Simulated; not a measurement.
# What BLYP and PBE0 cost for AlPNH6F

AlPNH6F has 10 atoms, and is taken here as neutral and with spin multiplicity 1. A geometry optimisation at the PBE0-D4/def2-SVP level (94 basis functions) took 76 s, on 2 threads of an Intel Xeon at 2.5 GHz (Skylake/Cascade Lake).

Neighbour distances at the start include: Al–F 1.68 Å, Al–N 1.76 Å, P–H 1.42 to 1.43 Å, Al–H 1.57 Å. No bond of normal length joins AlNH3F and PH3, which come within 2.13 Å. Geometry optimisation, computed with an electronic-structure code. Settings: def2-SVP (94 functions). PBE0-D4 took 76 s on 2 threads of an Intel Xeon at 2.5 GHz (Skylake/Cascade Lake). Result: energy −741.36416 hartree, dipole 2.29 D.

Neighbour distances at the start include: Al–F 1.69 Å, Al–N 1.78 Å, P–H 1.43 to 1.44 Å, Al–H 1.57 Å. No bond of normal length joins AlNH3F and PH3, which come within 2.13 Å. Geometry optimisation, computed with an electronic-structure code. Settings: 6-31G* (80 functions). BLYP-D4 took 31 s on 1 thread of an Intel Xeon 6975P-C (Granite Rapids). Result: energy −742.00864 hartree, dipole 3.74 D.

The PBE0-D4/def2-SVP run was launched with `dft run input.yaml --threads 2 --pin off --max-ram 3072MiB --backend cpu --events-out ev --progress --plain --runs-dir out`.

Each time is the wall time of a single run on a shared host, where other jobs can slow it. The program was a development build of December 2026, and later builds may differ in speed. Unless noted, its times include a search for a lower state from other starts. Results belong to these settings; their convergence is not shown here.
